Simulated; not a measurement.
# NaNH3 at 6 levels of theory: results, times and hardware

NaNH3 (SMILES [NH3+][Na]) has 5 atoms, and is taken here with a charge of +1 and with spin multiplicity 1. A run at the CCSD(T)/def2-TZVPP level (105 basis functions) took 2.4 s, on 2 threads of an Intel Xeon Platinum 8488C (Sapphire Rapids). Every run below took under ten seconds.

Neighbour distances: Na–N 2.34 Å, N–H 1.02 Å. Single points, computed with an electronic-structure code. Settings: def2-TZVPP (105 functions). Hardware for each run: 2 threads of an Intel Xeon Platinum 8488C (Sapphire Rapids).

| Method | Energy (hartree) | Correlation energy (hartree) | HOMO–LUMO gap (eV) | Wall time | Notes |
| --- | --- | --- | --- | --- | --- |
| PBE-D4 | −218.52274 | – | – | 0.55 s |  |
| r²SCAN-D4 | −218.64970 | – | – | 1.0 s |  |
| B3LYP-D4 | −218.72938 | – | – | 0.80 s |  |
| PBE0-D4 | −218.54448 | – | 8.58 | 0.60 s |  |
| ωB97M-V | −218.66677 | – | – | 2.0 s |  |
| CCSD(T) | −218.35691 | −0.42205 | – | 2.4 s | 2 frozen orbitals |

With matching settings and hardware, ωB97M-V took about 2.0 times as long as r²SCAN-D4, and CCSD(T) about 2.4 times. No ratio to r²SCAN-D4 is drawn for B3LYP-D4 or PBE0-D4, because of a very short run.

The CCSD(T) run was launched with `dft run in.yaml --threads 2 --pin off --events-out ev --progress --plain --max-ram 4352MiB`.

Times are wall-clock times, each measured once on a shared host, where other jobs can slow it. The times of the program are those of a development build of December 2026. Unless noted, its times include a search for a lower state from other starts. The results hold for the settings shown, and need not be converged.
